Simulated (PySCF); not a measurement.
# What mPW1PW91 and PBE0 cost for C7H9

C7H9 (SMILES C=Cc1c[c+]1CC) has 16 atoms, and is taken here with a charge of +1 and with spin multiplicity 1. A TDDFT calculation at the PBE0/def2-SVPD level (212 basis functions) needed 26 s in PySCF, on 1 thread of an Arm Neoverse V2.

Neighbour distances: C–C 1.34 to 1.53 Å, C–H 1.07 to 1.10 Å. TDDFT calculations with polarisability, computed with PySCF 2.14.0 (with in-house routines). Settings: def2-SVPD (212 functions); density fitting. Hardware for each run: 1 thread of an Arm Neoverse V2.

| Method | Lowest singlet excitation (eV) | HOMO–LUMO gap (eV) | Wall time | Notes |
| --- | --- | --- | --- | --- |
| PBE0 | 5.67 | 6.06 | 26 s | 6 singlets and 2 triplets |
| mPW1PW91 | 5.59 | 6.12 | 26 s | 3 singlets and 2 triplets; continuum solvent, water |

No ratio is drawn from the two times, since the runs differ in settings.

Times are wall-clock times, each measured once on a host shared with other jobs, which makes it rough. Results belong to these settings; their convergence is not shown here.
